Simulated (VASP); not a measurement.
Timings for PbSb: revPBE and r²SCAN

The system is a crystal of composition PbSb. A run at the r²SCAN level (2 atoms, 9×9×9 k mesh) finished in 1.7 min in VASP, with 1 MPI rank on an Intel Xeon Platinum 8481C (Sapphire Rapids). Every run below took under five minutes.

Cell: 2 atoms, space group Pm-3m, edges of 3.884 Å, angles of 90°, 29.29 Å³ per atom. Single points, computed with VASP 6.6.1. Settings: no spin polarisation.

Method  Basis                   k mesh  Gap (eV)  Pressure (GPa)  Wall time  Hardware
revPBE  PAW (Pb_d, Sb), 500 eV  5×5×5   none      2.4             11 s       1 MPI rank, Intel Xeon Platinum 8259CL (Cascade Lake)
r²SCAN  PAW (Pb_d, Sb), 550 eV  9×9×9   none      0.6             1.7 min    1 MPI rank, Intel Xeon Platinum 8481C (Sapphire Rapids)

No cost ratio is given, since the runs differ in hardware and settings. The time of r²SCAN includes a first step with PBE, which took 20 s.

Each step of the r²SCAN run was launched with:
    mpirun -np 1 vasp_std > vasp.out

Times are wall-clock times, each measured once on a host shared with other jobs, which makes it rough. The results hold for the settings shown, and need not be converged.
